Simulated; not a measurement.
# H2OBr: results and run times by method

H2OBr has 4 atoms, and is taken here with a charge of −1 and with spin multiplicity 1. A geometry optimisation at the B3LYP-D4/def2-TZVPD level (115 basis functions) finished in 12 s, on 1 thread of an Intel Xeon 6975P-C (Granite Rapids). Every run below took under a minute.

Neighbour distances at the start: O–H 0.97 to 1.00 Å. No bond of normal length joins Br and H2O, which come within 2.30 Å. Geometry optimisations, computed with an electronic-structure code. Settings: def2-TZVPD (115 functions).

| Method | Energy (hartree) | Wall time | Hardware |
| --- | --- | --- | --- |
| LDA | −2646.60521 | 11 s | 1 thread, Arm Neoverse V2 |
| B3LYP-D4 | −2650.75996 | 12 s | 1 thread, Intel Xeon 6975P-C (Granite Rapids) |

No ratio is drawn from the two times, since the runs differ in hardware.

The B3LYP-D4 run was launched with `dft run input.yaml --threads 1 --pin off --max-ram 2560MiB --backend cpu --events-out ev --progress --plain --runs-dir out`.

Times are wall-clock times, each measured once on a shared host, where other jobs can slow it. The times of the program are those of a development build of December 2026. Unless noted, its times include a search for a lower state from other starts. Results belong to these settings; their convergence is not shown here.
